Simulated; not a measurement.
# How long does CCSD(T) take for CH5AlOSi?

CH5AlOSi (SMILES [AlH2][CH]1O[SiH2]1) has 9 atoms, and is taken here as neutral and with spin multiplicity 1. A run at the CCSD(T)/def2-TZVPP level (216 basis functions) took 75 s, on 2 threads of an Arm Neoverse V1. Every run below took under five minutes.

Neighbour distances include: Si–O 1.65 Å, Si–C 1.83 Å, Al–C 1.94 Å, C–O 1.50 Å. Single points, run with an electronic-structure code. Hardware for each run: 2 threads of an Arm Neoverse V1.

| Method | Basis | Energy (hartree) | Correlation energy (hartree) | HOMO–LUMO gap (eV) | Dipole (D) | Wall time | Notes |
| --- | --- | --- | --- | --- | --- | --- | --- |
| BLYP-D4 | def2-TZVPP (216 functions) | −648.26306 | – | 3.80 | – | 2.8 s |  |
| revPBE-D4 | def2-TZVPP (216 functions) | −648.14973 | – | 3.88 | – | 2.8 s |  |
| B97M-V | def2-TZVPP (216 functions) | −648.13343 | – | 4.28 | – | 13 s |  |
| r²SCAN-D4 | def2-TZVPP (216 functions) | −648.16584 | – | 4.38 | 1.63 | 7.0 s | also forces |
| HSE06-D4 | def2-TZVPP (216 functions) | −647.89630 | – | 5.09 | – | 4.0 s |  |
| PBE0-D4 | def2-TZVPP (216 functions) | −647.91513 | – | 5.86 | – | 3.8 s |  |
| r²SCANh-D4 | def2-TZVPP (216 functions) | −648.15481 | – | 5.12 | – | 7.0 s |  |
| PBE-QIDH | def2-TZVPP (216 functions) | −647.71858 | – | – | – | 7.5 s | 12 frozen orbitals |
| MP2 | def2-QZVPP (404 functions) | −647.18233 | −0.64833 | – | – | 23 s | 12 frozen orbitals |
| RPA@PBE | def2-TZVPP (216 functions) | −647.49035 | −1.03503 | – | – | 6.5 s | 12 frozen orbitals |
| CCSD(T) | def2-TZVPP (216 functions) | −647.17812 | −0.66621 | – | – | 75 s | 12 frozen orbitals |

With matching settings and hardware, PBE-QIDH/def2-TZVPP took about 2.7 times as long as BLYP-D4/def2-TZVPP, RPA@PBE/def2-TZVPP about 2.4 times and CCSD(T)/def2-TZVPP about 27 times. No ratio to BLYP-D4/def2-TZVPP is drawn for r²SCAN-D4/def2-TZVPP or MP2/def2-QZVPP, since the runs differ in settings.

The CCSD(T)/def2-TZVPP run was launched with `dft run in.yaml --threads 2 --pin off --events-out ev --progress --plain --max-ram 4352MiB`.

Each time is the wall time of a single run on a shared host, where other jobs can slow it. The times of the program are those of a development build of December 2026. Unless noted, its times include a search for a lower state from other starts. Results belong to these settings; their convergence is not shown here.
